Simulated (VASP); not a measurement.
# Timings for Cd3Se2S: PBE, r²SCAN and more

The system is a crystal of composition Cd3Se2S. A run at the r²SCAN level (12 atoms, 6×6×2 k mesh) finished in 20 min in VASP, with 1 MPI rank on an Intel Xeon Platinum 8375C (Ice Lake).

Cell: 12 atoms, space group P6_3mc, edges of 4.320, 4.320 and 21.148 Å, angles of 90°, 90° and 120°, 28.48 Å³ per atom. Single points with forces and stress, computed with VASP 6.6.1. Settings: a 6×6×2 k mesh; no spin polarisation.

| Method | Basis | Gap (eV) | Pressure (GPa) | Largest force (eV/Å) | Wall time | Hardware |
| --- | --- | --- | --- | --- | --- | --- |
| LDA | PAW (Cd, S, Se), 500 eV | 0.37 | −4.2 | 0.042 | 4.5 min | 1 MPI rank, Intel Xeon |
| PBE | PAW (Cd, S, Se), 520 eV | 0.62 | 0.3 | 0.005 | 5.7 min | 1 MPI rank, AMD EPYC 7R13 (Zen 3) |
| r²SCAN | PAW (Cd, S, Se), 520 eV | 1.08 | −1.2 | 0.017 | 20 min | 1 MPI rank, Intel Xeon Platinum 8375C (Ice Lake) |

No ratio to PBE is drawn for r²SCAN, since the runs differ in hardware. The gap is 0.46 eV wider with r²SCAN than with PBE. The time of r²SCAN includes a first step with PBE, which took 4.4 min.

Each step of the r²SCAN run was launched with `mpirun -np 1 vasp_std > vasp.out`.

Times are wall-clock times, each measured once on a shared host, where other jobs can slow it. Gaps are read on the k mesh, which can miss the band edges. Results belong to these settings; their convergence is not shown here.
